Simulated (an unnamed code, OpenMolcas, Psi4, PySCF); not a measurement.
# The cost of calculations on GaBH3OCl

GaBH3OCl has 7 atoms, and is taken here with a charge of +1 and with spin multiplicity 2.

Neighbour distances include: Ga–B 2.09 Å, B–Cl 1.79 Å, B–O 1.34 Å, Ga–H 1.57 Å. Single points, run with Psi4 1.11. Settings: 6-31G* (84 functions); unrestricted.

| Method | Energy (hartree) | Correlation energy (hartree) | Wall time | Hardware | Notes |
| --- | --- | --- | --- | --- | --- |
| PBE | −2485.73697 | – | 19 s | 1 thread, Intel Xeon 6975P-C (Granite Rapids) |  |
| r²SCAN | −2486.23638 | – | 53 s | 1 thread, Intel Xeon 6975P-C (Granite Rapids) | also forces |
| HF | −2483.45638 | – | 13 s | 1 thread, AMD EPYC 7R43 (Zen 3) | also forces |
| B3LYP | −2486.40142 | – | 43 s | 1 thread, Intel Xeon Platinum 8259CL (Cascade Lake) | also forces |
| HSE06 | −2485.83777 | – | 1.7 min | 1 thread, Intel Xeon Platinum 8259CL (Cascade Lake) | also forces |
| ωB97M-V | −2486.16544 | – | 3.5 min | 1 thread, AMD EPYC 7R43 (Zen 3) |  |
| B2PLYP | −2485.71959 | – | 26 s | 1 thread, AMD EPYC 7R43 (Zen 3) | 16 frozen orbitals; density fitting for correlation |
| MP2 | −2484.06214 | −0.60577 | 11 s | 1 thread, AMD EPYC 7R43 (Zen 3) | 16 frozen orbitals |
| MP3 | −2484.05844 | −0.60206 | 16 s | 1 thread, AMD EPYC 7R43 (Zen 3) | 16 frozen orbitals |
| CCSD | −2484.08007 | −0.62369 | 78 s | 1 thread, AMD EPYC 7R43 (Zen 3) | 16 frozen orbitals |
| CCSD(T) | −2484.09745 | −0.64107 | 95 s | 1 thread, Intel Xeon Platinum 8488C (Sapphire Rapids) | 16 frozen orbitals |

On like hardware and at like settings, MP3 took about 1.4 times as long as MP2, and CCSD about 6.9 times. No ratio to MP2 is drawn for CCSD(T), since the runs differ in hardware. MP2 gives 94 % of the correlation energy of CCSD(T).

The geometry is the same as above. Single points, run with PySCF 2.14.0. Settings: 6-31G* (84 functions); unrestricted. Each run used 1 thread of an Arm Neoverse V2.

| Method | Energy (hartree) | Notes |
| --- | --- | --- |
| revPBE | −2486.08723 |  |
| r²SCAN | −2486.23664 |  |
| B3LYP | −2486.40142 |  |
| B2PLYP | −2485.71880 | 16 frozen orbitals |

The geometry is the same as above. Single points, computed with OpenMolcas 26.06. Settings: 6-31G* (84 functions). Hardware for each run: 1 thread of an Intel Xeon 6975P-C (Granite Rapids).

| Method | Energy (hartree) | Notes |
| --- | --- | --- |
| PBE | −2485.73697 | unrestricted |
| r²SCAN | −2486.23652 | unrestricted |
| HF | −2483.45638 | unrestricted |
| B3LYP | −2486.40142 | unrestricted |
| CCSD(T) | −2484.09749 | 16 frozen orbitals; restricted open-shell |

Another geometry was used too. Neighbour distances include: Ga–B 2.38 Å, B–Cl 1.71 Å, B–O 1.30 Å, Ga–H 1.55 Å. Single points, computed with the unnamed code. Settings: def2-SVP (93 functions); unrestricted. Each run used 1 thread of an Arm Neoverse V2.

| Method | Energy (hartree) | Correlation energy (hartree) | Notes |
| --- | --- | --- | --- |
| PBE | −2485.61135 | – |  |
| r²SCAN | −2486.12417 | – |  |
| HF | −2483.35002 | – |  |
| B3LYP | −2486.28002 | – |  |
| MP2 | −2483.94366 | −0.59364 | 16 frozen orbitals |
| CCSD(T) | −2483.98455 | −0.63454 | 16 frozen orbitals |

No ratio to PBE is drawn for the higher levels, because of different settings or searches for a lower state. MP2 gives 94 % of the correlation energy of CCSD(T).

The CCSD(T)/def2-SVP run was launched with `dft run input.yaml --threads 1 --pin off --max-ram 3480MiB --events-out events.jsonl --progress --plain --runs-dir runs`.

Each time is the wall time of a single run on a shared host, where other jobs can slow it. The results hold for the settings shown, and need not be converged.
